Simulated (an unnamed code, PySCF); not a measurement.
# C4H10B2O2 at 3 levels of theory: results, times and hardware

C4H10B2O2 (SMILES BOB(C)OC(=C)C) has 18 atoms, and is taken here as neutral and with spin multiplicity 1. An NMR calculation at the PBE0/pcSseg-1 level (186 basis functions) finished in PySCF, on 1 thread of an Arm Neoverse V1.

Neighbour distances include: C–O 1.37 Å, B–O 1.30 to 1.36 Å, C–C 1.32 to 1.50 Å, B–C 1.60 Å. Single points, computed with the unnamed code. Hardware for each run: 4 threads of an Arm Neoverse V1.
- r²SCAN-D4 (def2-SVP, 162 functions; no search from other starts): 2.4 s; energy −358.22932 hartree
- HF (STO-3G, 50 functions): 0.22 s; energy −352.02130 hartree

No ratio is drawn from the two times, since the runs differ in settings.

Another geometry was used too. Neighbour distances include: C–O 1.38 Å, B–O 1.30 to 1.36 Å, C–C 1.32 to 1.50 Å, B–C 1.60 Å. NMR calculation with field gradients and fields on a grid, computed with PySCF 2.14.0 (with in-house routines). Settings: pcSseg-1 (186 functions); density fitting; PBE0 on 1 thread of an Arm Neoverse V1. Result: mean C shielding 113.3 ppm, mean H shielding 28.98 ppm, HOMO–LUMO gap 6.67 eV.

The r²SCAN-D4/def2-SVP run was launched with `dft run input.yaml --threads 4 --pin off --max-ram 7830MiB --events-out events.jsonl --progress --plain --runs-dir runs`.

Each time is the wall time of a single run on a host shared with other jobs, which makes it rough. The unnamed code was a development build of December 2026, and later builds may differ in speed. Unless noted, its times include a search for a lower state from other starts. Results belong to these settings; their convergence is not shown here.
